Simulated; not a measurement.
# What r²SCAN and CCSD(T) cost for CH5Si2

CH5Si2 (SMILES C1[SiH-][SiH2]1) has 8 atoms, and is taken here with a charge of −1 and with spin multiplicity 1. A run at the CCSD(T)/def2-SVPD level (108 basis functions) needed 3.9 s, on 2 threads of an Arm Neoverse V2. Every run below took under ten seconds.

Neighbour distances: Si–Si 2.33 Å, Si–C 1.89 to 2.00 Å, Si–H 1.51 to 1.55 Å, C–H 1.10 Å. Single points, computed with an electronic-structure code. Each one ran with 2 threads of an Arm Neoverse V2.

| Method | Basis | Energy (hartree) | Correlation energy (hartree) | HOMO–LUMO gap (eV) | Wall time | Notes |
| --- | --- | --- | --- | --- | --- | --- |
| PBE0 | def2-TZVPD (168 functions) | −619.81762 | – | 4.43 | 2.8 s | also forces |
| MP2 | def2-TZVPPD (218 functions) | −619.06117 | −0.43998 | – | 3.3 s | 11 frozen orbitals |
| CCSD(T) | def2-SVPD (108 functions) | −618.81547 | −0.43726 | – | 3.9 s | 11 frozen orbitals |

No ratio to PBE0/def2-TZVPD is drawn for MP2/def2-TZVPPD or CCSD(T)/def2-SVPD, since the runs differ in settings.

Another geometry was used too. Neighbour distances: Si–Si 2.24 Å, Si–C 1.90 to 1.94 Å, Si–H 1.49 to 1.52 Å, C–H 1.09 Å. Single point, run with an electronic-structure code. Settings: def2-SVPD (108 functions); no search from other starts. r²SCAN-D4 took 1.4 s on 2 threads of an Arm Neoverse V2. Result: energy −619.78725 hartree.

The CCSD(T)/def2-SVPD run was launched with `dft run input.yaml --threads 2 --pin off --max-ram 4350MiB --events-out events.jsonl --progress --plain --runs-dir runs`.

Each time is the wall time of a single run on a host shared with other jobs, which makes it rough. The times of the program are those of a development build of December 2026. Unless noted, its times include a search for a lower state from other starts. The results hold for the settings shown, and need not be converged.
